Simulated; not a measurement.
Be4S4 at 7 levels of theory: results, times and hardware

Be4S4 has 8 atoms, and is taken here with a charge of −1 and with spin multiplicity 2. A run at the CCSD(T)/def2-SVPD level (156 basis functions) finished in 4.1 min, on 4 threads of an Arm Neoverse N1, building on an earlier run. Every run below took under five minutes.

Neighbour distances: Be–S 2.09 Å, Be–Be 2.31 Å. Single points, computed with an electronic-structure code. Settings: unrestricted; no search from other starts; started from an earlier run. Each run used 4 threads of an Arm Neoverse N1.

Method     Basis                       Energy (hartree)  Correlation energy (hartree)  Wall time  Notes
PBE-D4     def2-TZVPD (272 functions)  −1651.48026       –                             16 s       also forces
r²SCAN-D4  def2-TZVPD (272 functions)  −1652.12931       –                             31 s
HSE06-D4   def2-TZVPD (272 functions)  −1651.59228       –                             32 s
LC-ωPBE    def2-TZVPD (272 functions)  −1651.70888       –                             19 s
PBE0-D4    def2-TZVPD (272 functions)  −1651.62707       –                             33 s
MP2        def2-TZVPD (272 functions)  −1650.12119       −1.00743                      20 s       20 frozen orbitals
CCSD(T)    def2-SVPD (156 functions)   −1649.28647       −0.77375                      4.1 min    20 frozen orbitals

No ratio to PBE-D4/def2-TZVPD is drawn for the higher levels, since the runs differ in settings. The highest filled level lies above zero in at least one run, where the extra charge is then held only by the finite basis.

The CCSD(T)/def2-SVPD run was launched with:
    dft run in.yaml --threads 4 --pin off --events-out ev --progress --plain --max-ram 4787MiB

Times are wall-clock times, each measured once on a host shared with other jobs, which makes it rough. The program was a development build of December 2026, and later builds may differ in speed. The results hold for the settings shown, and need not be converged.
